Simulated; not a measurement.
# Timings for Zr3P2S3: PBE and r²SCAN

The system is a crystal of composition Zr3P2S3. A run at the r²SCAN level (8 atoms, 12×12×2 k mesh) finished in 20 s, on 1 thread of an Intel Xeon 6975P-C (Granite Rapids).

Cell: 8 atoms, space group P-3m1, edges of 3.713, 3.713 and 16.636 Å, angles of 90°, 90° and 120°, 24.83 Å³ per atom. Single points with forces and stress, run with an electronic-structure code. Settings: no spin polarisation. Each one ran with 1 thread of an Intel Xeon 6975P-C (Granite Rapids).

| Method | Basis | k mesh | Gap (eV) | Pressure (GPa) | Largest force (eV/Å) | Wall time |
| --- | --- | --- | --- | --- | --- | --- |
| PBE | PAW, 420 eV | 6×6×1 | 0.82 | 0.1 | 0.021 | 2.4 s |
| r²SCAN | PAW, 500 eV | 12×12×2 | 1.16 | −0.2 | 0.249 | 20 s |

No cost ratio is given, since the runs differ in settings.

The r²SCAN run was launched with `dft run input.yaml --threads 1 --pin off --max-ram 2560MiB --backend cpu --events-out ev --progress --plain --runs-dir out`.

Times are wall-clock times, each measured once on a host shared with other jobs, which makes it rough. The program was a development build of December 2026, and later builds may differ in speed. Gaps are read on the k mesh, which can miss the band edges. The results hold for the settings shown, and need not be converged.
